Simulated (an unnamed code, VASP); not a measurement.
# Timings for CaMgF4: PBE, HSE06 and more

The system is a crystal of composition CaMgF4. A run at the HSE06 level (6 atoms, 4×4×4 k mesh) took 42 s in the unnamed code, on one NVIDIA H100 GPU and 2 threads of an AMD EPYC 7R13 (Zen 3).

Cell: 6 atoms, space group P4/mmm, edges of 3.654, 3.654 and 5.249 Å, angles of 90°, 11.68 Å³ per atom. Single points with forces, stress and bands on a path, computed with the unnamed code. Settings: no spin polarisation.
- PBE (plane waves to 420 eV with PAW; 8×8×6 mesh; also fields on a grid): 3.5 s on 2 threads of an AMD EPYC 7R13 (Zen 3); gap 6.40 eV, pressure 4.1 GPa, largest force 0.022 eV/Å
- r²SCAN (plane waves to 500 eV with PAW; 8×8×6 mesh): 5.9 s on 2 threads of an AMD EPYC 7R13 (Zen 3); gap 7.15 eV, pressure 0.0 GPa, largest force 0.000 eV/Å
- HSE06 (plane waves to 420 eV with PAW; 4×4×4 mesh): 42 s on one NVIDIA H100 GPU and 2 threads of an AMD EPYC 7R13 (Zen 3); gap 8.57 eV, pressure 1.1 GPa, largest force 0.000 eV/Å
- PBE0 (plane waves to 420 eV with PAW; 4×4×4 mesh): 47 s on one NVIDIA H100 GPU and 2 threads of an AMD EPYC 7R13 (Zen 3); gap 9.33 eV, pressure 1.0 GPa, largest force 0.003 eV/Å

No ratio to PBE is drawn for r²SCAN, HSE06 or PBE0, since the runs differ in hardware or settings.

Starting cell: 6 atoms, space group P4/mmm, edges of 3.708, 3.708 and 5.316 Å, angles of 90°, 12.18 Å³ per atom. Relaxations of cell and atoms, run with VASP 6.6.1. Settings: a 6×6×4 k mesh; no spin polarisation.
- PBEsol (plane waves to 600 eV with PAW (Ca_sv, F, Mg)): relaxed volume 11.63 Å³/atom, gap 6.23 eV
- r²SCAN (plane waves to 660 eV with PAW (Ca_sv, F, Mg)): relaxed volume 11.65 Å³/atom, gap 7.11 eV

r²SCAN includes a first relaxation with PBE.

Each step of the r²SCAN (VASP) run was launched with `mpirun -np 1 vasp_std > vasp.out`.

Each time is the wall time of a single run on a shared host, where other jobs can slow it. Other jobs may have used the GPU too. The unnamed code was a development build of December 2026, and later builds may differ in speed. Gaps are read on the k mesh, which can miss the band edges. The results hold for the settings shown, and need not be converged.
